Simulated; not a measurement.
# CH8N2Si2: results and run times by method

CH8N2Si2 (SMILES N[SiH]1NC[SiH2]1) has 13 atoms, and is taken here as neutral and with spin multiplicity 1. A run at the CCSD(T)/def2-TZVPP level (289 basis functions) finished in 3.1 min, on 4 threads of an Arm Neoverse V2.

Neighbour distances include: Si–Si 2.34 Å, Si–N 1.71 to 1.72 Å, Si–C 1.92 Å, C–N 1.47 Å. Single points, computed with an electronic-structure code. Each one ran with 4 threads of an Arm Neoverse V2.

| Method | Basis | Energy (hartree) | Correlation energy (hartree) | HOMO–LUMO gap (eV) | Dipole (D) | Wall time | Notes |
| --- | --- | --- | --- | --- | --- | --- | --- |
| PBE-D4 | def2-TZVPP (289 functions) | −731.04135 | – | 4.82 | 1.37 | 2.7 s | also forces |
| r²SCAN-D4 | def2-TZVPP (289 functions) | −731.38529 | – | 5.40 | 1.33 | 5.0 s | also forces |
| B3LYP-D4 | def2-TZVPP (289 functions) | −731.58699 | – | 6.45 | 1.23 | 5.5 s | also forces |
| PBE0-D4 | def2-TZVPP (289 functions) | −731.11238 | – | 6.87 | – | 3.3 s |  |
| ωB97X-V | def2-TZVPP (289 functions) | −731.38682 | – | 11.11 | – | 8.0 s |  |
| B2PLYP | def2-TZVPP (289 functions) | −731.15336 | – | – | – | 6.0 s | 13 frozen orbitals |
| MP2 | def2-QZVPP (551 functions) | −730.32465 | −0.89640 | – | – | 25 s | 13 frozen orbitals |
| CCSD(T) | def2-TZVPP (289 functions) | −730.32653 | −0.92391 | – | – | 3.1 min | 13 frozen orbitals |

With matching settings and hardware, r²SCAN-D4/def2-TZVPP took about 1.9 times as long as PBE-D4/def2-TZVPP, and B3LYP-D4/def2-TZVPP about 2.1 times. No ratio to PBE-D4/def2-TZVPP is drawn for the other higher levels, since the runs differ in settings.

The CCSD(T)/def2-TZVPP run was launched with `dft run in.yaml --threads 4 --pin off --events-out ev --progress --plain --max-ram 10444MiB`.

Times are wall-clock times, each measured once on a shared host, where other jobs can slow it. The program was a development build of December 2026, and later builds may differ in speed. Unless noted, its times include a search for a lower state from other starts. Results belong to these settings; their convergence is not shown here.
